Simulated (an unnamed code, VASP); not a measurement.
# How long does r²SCAN take for LaIrGe3?

The system is a periodic cell of composition LaIrGe3. A run at the r²SCAN level (25 atoms, 3×3×3 k mesh) took 26 s in the unnamed code, on 8 threads of an Arm Neoverse V1.

Cell: 25 atoms, space group I4mm, edges of 8.598 Å, angles of 108.6°, 109.9° and 109.9°, 19.57 Å³ per atom. Single point with forces, stress and fields on a grid, run with VASP 6.6.1. Settings: plane waves to 520 eV with PAW (Ge_d, Ir, La); a 3×3×3 k mesh; no spin polarisation; PBEsol. Result: no gap, pressure −0.1 GPa, largest force 0.010 eV/Å.

Another cell: 25 atoms, space group I4mm, edges of 8.660 Å, angles of 108.8°, 109.8° and 109.8°, 19.99 Å³ per atom. Single point with forces and stress, computed with the unnamed code. Settings: plane waves to 500 eV with PAW; a 3×3×3 k mesh; no spin polarisation. r²SCAN took 26 s on 8 threads of an Arm Neoverse V1. Result: no gap, pressure −0.2 GPa, largest force 0.027 eV/Å.

The r²SCAN run was launched with `dft run input.yaml --threads 8 --pin off --max-ram 14336MiB --backend cpu --events-out ev --progress --plain --runs-dir out`.

Times are wall-clock times, each measured once on a host shared with other jobs, which makes it rough. The unnamed code was a development build of December 2026, and later builds may differ in speed. Results belong to these settings; their convergence is not shown here.
